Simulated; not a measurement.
# Timings for AlSi2H4O: HF and r²SCAN

AlSi2H4O (SMILES [AlH2][Si].[O][SiH2]) has 8 atoms, and is taken here as neutral and with spin multiplicity 2. A run at the r²SCAN-D4/def2-SVP level (88 basis functions) took 4.8 s, on 2 threads of an Intel Xeon Platinum 8259CL (Cascade Lake). Every run below took under ten seconds.

Neighbour distances: Al–Si 2.39 Å, Si–O 1.51 Å, Si–H 1.46 to 1.47 Å, Al–H 1.60 to 1.61 Å. No bond of normal length joins AlSiH2 and SiH2O, which come within 2.59 Å. Single points, computed with an electronic-structure code. Settings: unrestricted. Hardware for each run: 2 threads of an Intel Xeon Platinum 8259CL (Cascade Lake).

| Method | Basis | Energy (hartree) | Wall time | Notes |
| --- | --- | --- | --- | --- |
| r²SCAN-D4 | def2-SVP (88 functions) | −898.45814 | 4.8 s | no search from other starts |
| HF | STO-3G (36 functions) | −886.15592 | 3.0 s |  |

No ratio is drawn from the two times, since the runs differ in settings. ⟨S²⟩ of the unrestricted determinant reaches 1.24, against 0.75 for a pure spin state.

The r²SCAN-D4/def2-SVP run was launched with `dft run input.yaml --threads 2 --pin off --max-ram 4350MiB --events-out events.jsonl --progress --plain --runs-dir runs`.

Each time is the wall time of a single run on a host shared with other jobs, which makes it rough. The program was a development build of December 2026, and later builds may differ in speed. Unless noted, its times include a search for a lower state from other starts. The results hold for the settings shown, and need not be converged.
